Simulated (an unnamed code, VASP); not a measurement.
# CdZnGe2As4 at 2 levels of theory: results, times and hardware

The system is a periodic cell of composition CdZnGe2As4. A run at the HSE06 level (64 atoms, 1×1×1 k mesh) needed 63 s in the unnamed code, on one NVIDIA GB300 GPU and 8 threads of an Arm Neoverse V2.

Cell: 64 atoms, space group P1, edges of 11.581, 11.588 and 11.272 Å, angles of 90°, 23.63 Å³ per atom. Single point with forces, populations and analysis of states, run with the unnamed code. Settings: plane waves to 420 eV with PAW; a 1×1×1 k mesh; no spin polarisation. HSE06 took 63 s on one NVIDIA GB300 GPU and 8 threads of an Arm Neoverse V2. Result: gap 0.80 eV, largest force 0.506 eV/Å.

The forces show that the atoms are well away from equilibrium.

The cell is the same as above. Single point with forces and stress, computed with VASP 6.6.1. Settings: plane waves to 550 eV with PAW (As, Cd, Ge_d, Zn); a 1×1×1 shifted k mesh; no spin polarisation; symmetry off. PBEsol result: gap 0.83 eV, pressure 0.2 GPa, largest force 0.027 eV/Å.

The HSE06 run was launched with `dft run in.yaml --threads 8 --pin off --max-ram 118750MiB --runs-dir r --events-out ev --progress --plain --backend cuda --devices 0,`.

Each time is the wall time of a single run on a shared host, where other jobs can slow it. Other jobs may have used the GPU too. The unnamed code was a development build of December 2026, and later builds may differ in speed. Gaps are read on the k mesh, which can miss the band edges. Results belong to these settings; their convergence is not shown here.
